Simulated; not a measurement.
# What r²SCAN and CCSD(T) cost for CH5GeSi

CH5GeSi (SMILES C[SiH2][Ge]) has 8 atoms, and is taken here as neutral and with spin multiplicity 2. A run at the CCSD(T)/def2-SVP level (89 basis functions) took 25 s, on 2 threads of an Arm Neoverse V1. Every run below took under a minute.

Neighbour distances: Ge–Si 2.45 Å, Si–C 1.90 Å, Si–H 1.50 Å, C–H 1.10 Å. Single points, computed with an electronic-structure code. Settings: unrestricted. Each one ran with 2 threads of an Arm Neoverse V1.
- PBE0 (def2-TZVPD, 179 functions; also forces): 40 s; energy −2407.14396 hartree, dipole 0.60 D
- MP2 (def2-TZVPP, 191 functions; 15 frozen orbitals): 51 s; energy −2405.57354 hartree, correlation energy −0.50483 hartree
- CCSD(T) (def2-SVP, 89 functions; 15 frozen orbitals): 25 s; energy −2405.14661 hartree, correlation energy −0.48841 hartree

No ratio to PBE0/def2-TZVPD is drawn for MP2/def2-TZVPP or CCSD(T)/def2-SVP, since the runs differ in settings. ⟨S²⟩ of the unrestricted determinant reaches 0.93, against 0.75 for a pure spin state.

Another geometry was used too. Neighbour distances: Ge–Si 2.36 Å, Si–C 1.92 Å, Si–H 1.48 Å, C–H 1.08 to 1.09 Å. Single point, run with an electronic-structure code. Settings: def2-SVP (89 functions); unrestricted; no search from other starts. r²SCAN-D4 took 4.2 s on 2 threads of an Arm Neoverse V1. Result: energy −2407.10934 hartree.

The CCSD(T)/def2-SVP run was launched with `dft run input.yaml --threads 2 --pin off --max-ram 4350MiB --events-out events.jsonl --progress --plain --runs-dir runs`.

Each time is the wall time of a single run on a host shared with other jobs, which makes it rough. The times of the program are those of a development build of December 2026. Unless noted, its times include a search for a lower state from other starts. The results hold for the settings shown, and need not be converged.
